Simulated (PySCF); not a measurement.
# Timings for C6H6F3N: PBE and PBE0

C6H6F3N (SMILES C=CC=NC(=C)C(F)(F)F) has 16 atoms, and is taken here as neutral and with spin multiplicity 1. An NMR calculation at the PBE0/pcSseg-1 level (200 basis functions) took 63 s in PySCF, on 1 thread of an Arm Neoverse N1. Every run below took under five minutes.

Neighbour distances: C–F 1.34 to 1.35 Å, C–N 1.27 to 1.37 Å, C–C 1.33 to 1.52 Å, C–H 1.07 to 1.10 Å. NMR calculations, run with PySCF 2.14.0 (with in-house routines). Settings: density fitting. Each run used 1 thread of an Arm Neoverse N1.
- PBE (STO-3G, 56 functions; continuum solvent, chloroform): 13 s; mean C shielding 124.4 ppm, mean H shielding 26.79 ppm, HOMO–LUMO gap 2.61 eV
- PBE0 (pcSseg-1, 200 functions; also fields on a grid): 63 s; mean C shielding 43.1 ppm, mean H shielding 25.12 ppm, HOMO–LUMO gap 4.99 eV

No ratio is drawn from the two times, since the runs differ in settings.

Times are wall-clock times, each measured once on a shared host, where other jobs can slow it. The results hold for the settings shown, and need not be converged.
